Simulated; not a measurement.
# The cost of calculations on Ag4CdO3

The system is a crystal of composition Ag4CdO3. A run at the r²SCAN level (8 atoms, 8×8×6 k mesh) needed 52 s, on 1 thread of an Arm Neoverse V2.

Cell: 8 atoms, space group P4/mmm, edges of 4.372, 4.372 and 6.360 Å, angles of 90°, 15.19 Å³ per atom. Single points with forces and stress, run with an electronic-structure code. Settings: no spin polarisation. Each one ran with 1 thread of an Arm Neoverse V2.

| Method | Basis | k mesh | Gap (eV) | Pressure (GPa) | Largest force (eV/Å) | Wall time |
| --- | --- | --- | --- | --- | --- | --- |
| PBE | PAW, 420 eV | 6×6×4 | none | 0.1 | 0.000 | 10 s |
| r²SCAN | PAW, 500 eV | 8×8×6 | none | −4.0 | 0.113 | 52 s |

No ratio is drawn from the two times, since the runs differ in settings.

The r²SCAN run was launched with `dft run input.yaml --threads 1 --pin off --max-ram 2560MiB --backend cpu --events-out ev --progress --plain --runs-dir out`.

Times are wall-clock times, each measured once on a shared host, where other jobs can slow it. The program was a development build of December 2026, and later builds may differ in speed. Results belong to these settings; their convergence is not shown here.
